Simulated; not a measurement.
# The cost of calculations on CdSiN2

The system is a crystal of composition CdSiN2. A run at the r²SCAN level (16 atoms, 5×4×5 k mesh) finished in 66 s, on 1 thread of an Intel Xeon Platinum 8375C (Ice Lake). Every run below took under five minutes.

Cell: 16 atoms, space group Pna2_1, edges of 5.433, 6.766 and 5.303 Å, angles of 90°, 12.18 Å³ per atom. Single points with forces, stress, populations and field gradients, run with an electronic-structure code. Settings: a 5×4×5 k mesh; no spin polarisation. Each run used 1 thread of an Intel Xeon Platinum 8375C (Ice Lake).

| Method | Basis | Gap (eV) | Pressure (GPa) | Largest force (eV/Å) | Wall time |
| --- | --- | --- | --- | --- | --- |
| PBE | PAW, 420 eV | 1.59 | −0.4 | 0.097 | 38 s |
| r²SCAN | PAW, 500 eV | 1.93 | −5.1 | 0.040 | 66 s |

No ratio is drawn from the two times, since the runs differ in settings.

The r²SCAN run was launched with `dft run input.yaml --threads 1 --pin off --max-ram 2560MiB --backend cpu --events-out ev --progress --plain --runs-dir out`.

Each time is the wall time of a single run on a shared host, where other jobs can slow it. The times of the program are those of a development build of December 2026. Gaps are read on the k mesh, which can miss the band edges. Results belong to these settings; their convergence is not shown here.
